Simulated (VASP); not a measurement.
# Timings for Be12BrF23: PBE and r²SCAN

The system is a supercell of composition Be12BrF23. A run at the r²SCAN level (36 atoms, 2×2×2 k mesh) needed 3.5 min in VASP, on one NVIDIA H100 GPU and 1 MPI rank on an Intel Xeon Platinum 8481C (Sapphire Rapids). Every run below took under ten minutes.

Cell: 36 atoms, edges of 8.530 Å, angles of 90°, 17.24 Å³ per atom. Single points with forces and stress, run with VASP 6.6.1. Settings: plane waves to 520 eV with PAW (Be, Br, F); a 2×2×2 k mesh; no spin polarisation.

| Method | Gap (eV) | Pressure (GPa) | Largest force (eV/Å) | Wall time | Hardware | Notes |
| --- | --- | --- | --- | --- | --- | --- |
| PBE | 5.63 | 0.0 | 0.030 | 9.3 min | 1 MPI rank, AMD EPYC 7R13 (Zen 3) |  |
| r²SCAN | 6.42 | −1.8 | 0.191 | 3.5 min | 1 × NVIDIA H100 + 1 MPI rank, Intel Xeon Platinum 8481C (Sapphire Rapids) | also field gradients |

No ratio is drawn from the two times, since the runs differ in hardware and settings. The gap is 0.79 eV wider with r²SCAN than with PBE. The time of r²SCAN includes a first step with PBE, which took 43 s.

Each step of the r²SCAN run was launched with `mpirun -np 1 vasp_std > vasp.out`.

Times are wall-clock times, each measured once on a host shared with other jobs, which makes it rough. Gaps lie between the cell's highest filled and lowest empty level on the k mesh. The results hold for the settings shown, and need not be converged.
